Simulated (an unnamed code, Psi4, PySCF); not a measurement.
# TaOF3: results and run times by method

TaOF3 (SMILES [O]=[Ta]([F])([F])[F]) has 5 atoms, and is taken here as neutral and with spin multiplicity 1. A run at the CCSD(T)/def2-TZVPP level (180 basis functions) took 52 s in the unnamed code, on 4 threads of an Intel Xeon Platinum 8259CL (Cascade Lake).

Neighbour distances: Ta–F 1.87 Å, Ta–O 1.71 Å. Single points, computed with the unnamed code. Settings: core potential. Hardware for each run: 4 threads of an Intel Xeon Platinum 8259CL (Cascade Lake).

| Method | Basis | Energy (hartree) | Correlation energy (hartree) | HOMO–LUMO gap (eV) | Dipole (D) | Wall time | Notes |
| --- | --- | --- | --- | --- | --- | --- | --- |
| BLYP-D4 | def2-TZVPP (180 functions) | −432.22758 | – | 6.14 | – | 1.3 s |  |
| revPBE-D4 | def2-TZVPP (180 functions) | −432.19644 | – | 6.23 | – | 1.2 s |  |
| B97M-V | def2-TZVPP (180 functions) | −432.11904 | – | 6.77 | – | 4.4 s |  |
| r²SCAN-D4 | def2-TZVPP (180 functions) | −432.12817 | – | 6.73 | 1.80 | 2.6 s | also forces |
| BHLYP-D4 | def2-TZVPP (180 functions) | −431.97129 | – | 11.22 | – | 1.5 s |  |
| HSE06-D4 | def2-TZVPP (180 functions) | −431.85110 | – | 7.93 | – | 1.6 s |  |
| PBE0-D4 | def2-TZVPP (180 functions) | −431.86701 | – | 8.73 | – | 2.4 s |  |
| PBE-QIDH | def2-TZVPP (180 functions) | −431.73066 | – | – | – | 3.1 s | 4 frozen orbitals |
| MP2 | def2-QZVPP (309 functions) | −431.58144 | −1.53884 | – | – | 6.5 s | 4 frozen orbitals |
| RPA@PBE | def2-TZVPP (180 functions) | −431.94471 | −2.01566 | – | – | 3.2 s | 4 frozen orbitals |
| CCSD(T) | def2-TZVPP (180 functions) | −431.44048 | −1.41610 | – | – | 52 s | 4 frozen orbitals |

With matching settings and hardware, PBE-QIDH/def2-TZVPP took about 2.4 times as long as BLYP-D4/def2-TZVPP, RPA@PBE/def2-TZVPP about 2.4 times and CCSD(T)/def2-TZVPP about 40 times. No ratio to BLYP-D4/def2-TZVPP is drawn for r²SCAN-D4/def2-TZVPP or MP2/def2-QZVPP, since the runs differ in settings.

Neighbour distances: Ta–F 1.87 Å, Ta–O 1.71 Å. Single points, run with PySCF 2.14.0. Settings: def2-TZVPP (180 functions); core potential. Each run used 1 thread of an Arm Neoverse V1.

| Method | Energy (hartree) | Correlation energy (hartree) | HOMO–LUMO gap (eV) | Dipole (D) | Notes |
| --- | --- | --- | --- | --- | --- |
| PBE-D4 | −431.93478 | – | 6.20 | 1.72 |  |
| r²SCAN-D4 | −432.12818 | – | 6.73 | 1.80 |  |
| ωB97M-V | −432.06891 | – | 13.02 | 1.91 | density fitting with def2-universal-jkfit |
| B2PLYP | −431.94243 | – | – | – | 4 frozen orbitals |
| MP2 | −431.42133 | −1.39694 | – | – | 4 frozen orbitals |

No ratio to PBE-D4 is drawn for the higher levels, since the runs differ in settings.

Neighbour distances: Ta–F 1.87 Å, Ta–O 1.71 Å. Single points, computed with Psi4 1.11. Settings: density fitting; core potential. Hardware for each run: 2 threads of an AMD EPYC 7R43 (Zen 3).

| Method | Basis | Energy (hartree) | Correlation energy (hartree) | HOMO–LUMO gap (eV) | Dipole (D) | Notes |
| --- | --- | --- | --- | --- | --- | --- |
| PBE-D4 | def2-TZVPP (180 functions) | −431.93484 | – | 6.20 | 1.71 |  |
| r²SCAN-D4 | def2-TZVPP (180 functions) | −432.12809 | – | 6.73 | 1.79 |  |
| ωB97M-V | def2-TZVPP (180 functions) | −432.06893 | – | 13.06 | 1.90 |  |
| MP2 | def2-QZVPP (309 functions) | −431.58100 | −1.53853 | – | – | 4 frozen orbitals; density fitting for correlation |
| CCSD(T) | def2-TZVPP (180 functions) | −431.44117 | −1.41680 | – | – | 4 frozen orbitals; density fitting for correlation |

No ratio to PBE-D4/def2-TZVPP is drawn for the higher levels, since the runs differ in settings.

The CCSD(T)/def2-TZVPP (unnamed code) run was launched with `dft run in.yaml --threads 4 --pin off --events-out ev --progress --plain --max-ram 10444MiB`.

Times are wall-clock times, each measured once on a host shared with other jobs, which makes it rough. The unnamed code was a development build of December 2026, and later builds may differ in speed. Unless noted, its times include a search for a lower state from other starts. The results hold for the settings shown, and need not be converged.
